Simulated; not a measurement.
# Timings for In2I6: PBE, PBE0 and more

In2I6 has 8 atoms, and is taken here with a charge of +1 and with spin multiplicity 2. A run at the PBE0-D4/def2-SVP level (208 basis functions) needed 58 s, on 4 threads of an Arm Neoverse V1. Every run below took under five minutes.

Neighbour distances: In–I 2.67 to 2.88 Å. Single points, run with an electronic-structure code. Settings: def2-SVP (208 functions); unrestricted; no search from other starts; core potential. Each one ran with 4 threads of an Arm Neoverse V1.
- PBE-D4 (started from an earlier run): 35 s; energy −2166.46959 hartree
- PBE0-D4: 58 s; energy −2166.60445 hartree
- r²SCANh-D4 (started from an earlier run): 87 s; energy −2167.26637 hartree

No ratio to PBE-D4 is drawn for PBE0-D4 or r²SCANh-D4, because of different settings or a start from an earlier run.

The PBE0-D4 run was launched with `dft run in.yaml --threads 4 --pin off --events-out ev --progress --plain --max-ram 6963MiB`.

Each time is the wall time of a single run on a host shared with other jobs, which makes it rough. The program was a development build of December 2026, and later builds may differ in speed. Results belong to these settings; their convergence is not shown here.
